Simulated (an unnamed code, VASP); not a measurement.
Timings for WSe2: PBE and r²SCAN

The system is a crystal of composition WSe2. A run at the r²SCAN level (6 atoms, 4×4×8 k mesh) finished in 10 s in the unnamed code, on 2 threads of an AMD EPYC 7R13 (Zen 3).

Cell: 6 atoms, space group P4_2/mnm, edges of 6.154, 6.154 and 3.385 Å, angles of 90°, 21.36 Å³ per atom. Single points with forces, stress and bands on a path, run with the unnamed code. Settings: a 4×4×8 k mesh; no spin polarisation. Each run used 2 threads of an AMD EPYC 7R13 (Zen 3).

Method  Basis        Gap (eV)  Pressure (GPa)  Largest force (eV/Å)  Wall time
PBE     PAW, 420 eV  none      2.1             0.115                 7.9 s
r²SCAN  PAW, 500 eV  none      0.0             0.001                 10 s

No cost ratio is given, since the runs differ in settings.

Starting cell: 6 atoms, space group P4_2/mnm, edges of 6.206, 6.206 and 3.375 Å, angles of 90°, 21.66 Å³ per atom. Relaxation of cell and atoms, computed with VASP 6.6.1. Settings: plane waves to 600 eV with PAW (Se, W_sv); a 4×4×8 k mesh; no spin polarisation. r²SCAN result: relaxed volume 21.39 Å³/atom, no gap.

The r²SCAN (unnamed code) run was launched with:
    dft run input.yaml --threads 2 --pin off --max-ram 20275MiB --backend cpu --events-out ev --progress --plain --runs-dir out

Each time is the wall time of a single run on a shared host, where other jobs can slow it. The times of the unnamed code are those of a development build of December 2026. Results belong to these settings; their convergence is not shown here.
